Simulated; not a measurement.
# C3H9GaS at 3 levels of theory: results, times and hardware

C3H9GaS has 14 atoms, and is taken here as neutral and with spin multiplicity 1. A run at the CCSD(T)/def2-SVP level (137 basis functions) took 72 s, on 2 threads of an AMD EPYC (Zen 3).

Neighbour distances include: Ga–S 2.75 Å, Ga–C 1.97 to 1.98 Å, C–S 1.85 Å, S–H 1.35 Å. Single points, run with an electronic-structure code. Each one ran with 2 threads of an AMD EPYC (Zen 3).
- MP2 (def2-TZVPP, 309 functions; 17 frozen orbitals): 29 s; energy −2440.62886 hartree, correlation energy −0.95282 hartree
- CCSD(T) (def2-SVP, 137 functions; 17 frozen orbitals): 72 s; energy −2440.02666 hartree, correlation energy −0.86917 hartree

No ratio is drawn from the two times, since the runs differ in settings.

Another geometry was used too. Neighbour distances include: Ga–S 2.64 Å, Ga–C 2.03 to 2.04 Å, C–S 1.87 Å, S–H 1.33 Å. Single point, run with an electronic-structure code. Settings: def2-SVP (137 functions); no search from other starts. r²SCAN-D4 took 6.6 s on 2 threads of an AMD EPYC (Zen 3). Result: energy −2442.20945 hartree, HOMO–LUMO gap 5.15 eV.

The CCSD(T)/def2-SVP run was launched with `dft run input.yaml --threads 2 --pin off --max-ram 5220MiB --events-out events.jsonl --progress --plain --runs-dir runs`.

Each time is the wall time of a single run on a shared host, where other jobs can slow it. The times of the program are those of a development build of December 2026. Unless noted, its times include a search for a lower state from other starts. The results hold for the settings shown, and need not be converged.
